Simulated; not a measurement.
# CH4B2Cl2 at 11 levels of theory: results, times and hardware

CH4B2Cl2 has 9 atoms, and is taken here as neutral and with spin multiplicity 1. A run at the CCSD(T)/def2-TZVPP level (233 basis functions) needed 59 s, on 4 threads of an Intel Xeon Platinum 8375C (Ice Lake). Every run below took under a minute.

Neighbour distances: C–Cl 1.82 Å, B–Cl 2.21 Å, B–C 1.55 Å, B–H 1.19 Å. Single points, run with an electronic-structure code. Each one ran with 4 threads of an Intel Xeon Platinum 8375C (Ice Lake).

| Method | Basis | Energy (hartree) | Correlation energy (hartree) | HOMO–LUMO gap (eV) | Dipole (D) | Wall time | Notes |
| --- | --- | --- | --- | --- | --- | --- | --- |
| BLYP-D4 | def2-TZVPP (233 functions) | −1010.58194 | – | 5.44 | – | 2.0 s |  |
| revPBE-D4 | def2-TZVPP (233 functions) | −1010.45206 | – | 5.47 | – | 2.0 s |  |
| B97M-V | def2-TZVPP (233 functions) | −1010.40185 | – | 6.11 | – | 6.5 s |  |
| r²SCAN-D4 | def2-TZVPP (233 functions) | −1010.50136 | – | 6.01 | 0.03 | 4.0 s | also forces |
| BHLYP-D4 | def2-TZVPP (233 functions) | −1010.57548 | – | 10.07 | – | 2.7 s |  |
| HSE06-D4 | def2-TZVPP (233 functions) | −1010.17946 | – | 6.99 | – | 3.1 s |  |
| PBE0-D4 | def2-TZVPP (233 functions) | −1010.20141 | – | 7.77 | – | 4.0 s |  |
| B2PLYP | def2-TZVPP (233 functions) | −1010.26699 | – | – | – | 4.9 s | 13 frozen orbitals |
| MP2 | def2-QZVPP (431 functions) | −1009.41148 | −0.82123 | – | – | 17 s | 13 frozen orbitals |
| RPA@PBE | def2-TZVPP (233 functions) | −1009.79501 | −1.29377 | – | – | 3.6 s | 13 frozen orbitals |
| CCSD(T) | def2-TZVPP (233 functions) | −1009.41338 | −0.85245 | – | – | 59 s | 13 frozen orbitals |

At the same numerical settings on the same kind of machine, B2PLYP/def2-TZVPP took about 2.5 times as long as BLYP-D4/def2-TZVPP, RPA@PBE/def2-TZVPP about 1.8 times and CCSD(T)/def2-TZVPP about 30 times. No ratio to BLYP-D4/def2-TZVPP is drawn for r²SCAN-D4/def2-TZVPP or MP2/def2-QZVPP, since the runs differ in settings.

The CCSD(T)/def2-TZVPP run was launched with `dft run in.yaml --threads 4 --pin off --events-out ev --progress --plain --max-ram 10444MiB`.

Each time is the wall time of a single run on a shared host, where other jobs can slow it. The times of the program are those of a development build of December 2026. Unless noted, its times include a search for a lower state from other starts. The results hold for the settings shown, and need not be converged.
